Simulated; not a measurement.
# Timings for NaAl47O72: PBEsol and HSE06

The system is a supercell of composition NaAl47O72 with a charge of −2 per cell. A run at the HSE06 level (120 atoms, 1×1×1 shifted k mesh) finished in 23 s, on one NVIDIA GB200 GPU and 8 threads of an Arm Neoverse V2. Every run below took under a minute.

Cell: 120 atoms, edges of 9.548, 9.548 and 13.014 Å, angles of 90°, 90° and 120°, 8.56 Å³ per atom. Single point with forces, populations and analysis of states, run with an electronic-structure code. Settings: plane waves to 420 eV with PAW; a 1×1×1 shifted k mesh; no spin polarisation; symmetry off. HSE06 took 23 s on one NVIDIA GB200 GPU and 8 threads of an Arm Neoverse V2. Result: gap 8.56 eV, largest force 0.178 eV/Å.

Starting cell: 120 atoms, edges of 9.548, 9.548 and 13.014 Å, angles of 90°, 90° and 120°, 8.56 Å³ per atom. Its atoms' positions may differ from those above. Relaxation of the atoms, computed with an electronic-structure code. Further output: populations. Settings: plane waves to 420 eV with PAW; a 1×1×1 shifted k mesh; no spin polarisation; symmetry off. PBEsol took 6.3 s on one NVIDIA GB200 GPU and 8 threads of an Arm Neoverse V2. Result: gap 6.51 eV.

The HSE06 run was launched with `dft run in.yaml --threads 8 --pin off --max-ram 118750MiB --runs-dir r --events-out ev --progress --plain --backend cuda --devices 0, --max-vram 170GiB`.

Each time is the wall time of a single run on a shared host, where other jobs can slow it. Other jobs may have used the GPU too. The program was a development build of December 2026, and later builds may differ in speed. Gaps lie between the cell's highest filled and lowest empty level on the k mesh. The 1×1×1 mesh is coarse, and a denser one would cost more. Results belong to these settings; their convergence is not shown here.
